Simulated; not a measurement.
# Timings for Ti3Si7: PBE, RPA@PBE and more

Ti3Si7 has 10 atoms, and is taken here with a charge of −1 and with spin multiplicity 2. A run at the RPA@PBE/def2-SVPD level (270 basis functions) took 54 s, on 4 threads of an Arm Neoverse V2, building on an earlier run. Every run below took under five minutes.

Neighbour distances: Ti–Ti 2.38 to 2.82 Å, Ti–Si 2.46 to 2.83 Å, Si–Si 2.38 to 2.72 Å. Single points, run with an electronic-structure code. Settings: unrestricted; no search from other starts. Each run used 4 threads of an Arm Neoverse V2.

| Method | Basis | Energy (hartree) | Correlation energy (hartree) | Wall time | Notes |
| --- | --- | --- | --- | --- | --- |
| PBE-D4 | def2-SVPD (270 functions) | −4572.42489 | – | 36 s | started from an earlier run |
| r²SCAN-D4 | def2-SVP (219 functions) | −4573.75826 | – | 80 s | started from an earlier run |
| HF | 6-31G (172 functions) | −4567.10102 | – | 65 s |  |
| B3LYP-D4 | 6-31G (172 functions) | −4574.60722 | – | 68 s |  |
| PBE0-D4 | def2-SVPD (270 functions) | −4572.56893 | – | 95 s | started from an earlier run |
| MP2 | def2-SVPD (270 functions) | −4568.20110 | −1.52092 | 2.6 min | 50 frozen orbitals; started from an earlier run |
| RPA@PBE | def2-SVPD (270 functions) | −4569.07354 | −2.76733 | 54 s | 50 frozen orbitals; started from an earlier run |

On like hardware and at like settings, B3LYP-D4/6-31G took about 1.1 times as long as HF/6-31G. No ratio to HF/6-31G is drawn for PBE0-D4/def2-SVPD, MP2/def2-SVPD or RPA@PBE/def2-SVPD, since the runs differ in settings. ⟨S²⟩ of the unrestricted determinant reaches 4.34, against 0.75 for a pure spin state.

The RPA@PBE/def2-SVPD run was launched with `dft run in.yaml --threads 4 --pin off --events-out ev --progress --plain --max-ram 6963MiB`.

Each time is the wall time of a single run on a host shared with other jobs, which makes it rough. The program was a development build of December 2026, and later builds may differ in speed. Results belong to these settings; their convergence is not shown here.
